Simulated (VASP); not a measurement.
# Ti5Si at 2 levels of theory: results, times and hardware

The system is a slab of composition Ti5Si. A run at the r²SCAN level (6 atoms, 9×9×1 k mesh) took 14 min in VASP, with 1 MPI rank on an Intel Xeon 6975P-C (Granite Rapids).

Cell: 6 atoms, edges of 3.252, 3.252 and 25.504 Å, angles of 90°. Single point with forces and stress, run with VASP 6.6.1. Settings: plane waves to 520 eV with PAW (Si, Ti_sv); a 9×9×1 k mesh; no spin polarisation. r²SCAN took 14 min with 1 MPI rank on an Intel Xeon 6975P-C (Granite Rapids). Result: no gap, largest force 0.417 eV/Å.

The time of r²SCAN includes a first step with PBE, which took 3.2 min. A busy host probably lengthened the run of r²SCAN.

Another structure of this composition: 6 atoms, edges of 2.864, 2.864 and 24.491 Å, angles of 90°, 90° and 120°. Single point with forces, stress and fields on a grid, computed with VASP 6.6.1. Settings: plane waves to 520 eV with PAW (Si, Ti_sv); a 9×9×1 k mesh; no spin polarisation. LDA took 9.1 min with 1 MPI rank on an Intel Xeon Platinum 8488C (Sapphire Rapids). Result: no gap, largest force 0.828 eV/Å.

The forces show that the atoms are well away from equilibrium.

Each step of the r²SCAN run was launched with `mpirun -np 1 vasp_std > vasp.out`.

Times are wall-clock times, each measured once on a host shared with other jobs, which makes it rough. Results belong to these settings; their convergence is not shown here.
